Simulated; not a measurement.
The cost of calculations on C2H5InO

C2H5InO has 9 atoms, and is taken here with a charge of −1 and with spin multiplicity 2. A run at the MP2/def2-SVP level (93 basis functions) needed 3.3 s, on 1 thread of an Arm Neoverse V2. Every run below took under a minute.

Neighbour distances include: In–C 2.35 Å, C–O 1.22 Å, C–C 1.54 Å, In–H 1.81 Å. Single points, run with an electronic-structure code. Settings: def2-SVP (93 functions); unrestricted; core potential. Hardware for each run: 1 thread of an Arm Neoverse V2.

Method   Energy (hartree)  Correlation energy (hartree)  Wall time  Notes
PBE      −344.24166        –                             4.2 s
r²SCAN   −344.41096        –                             7.8 s
HF       −342.55150        –                             3.3 s
B3LYP    −344.49946        –                             5.4 s
ωB97M-V  −344.29914        –                             23 s
MP2      −343.10087        −0.54936                      3.3 s      7 frozen orbitals

No ratio to PBE is drawn for the higher levels, because of searches for a lower state.

The MP2 run was launched with:
    dft run run.yaml --threads 1 --pin off --max-ram 3480MiB --events-out events.jsonl --progress --plain --runs-dir runs

Times are wall-clock times, each measured once on a shared host, where other jobs can slow it. The program was a development build of December 2026, and later builds may differ in speed. Unless noted, its times include a search for a lower state from other starts. The results hold for the settings shown, and need not be converged.
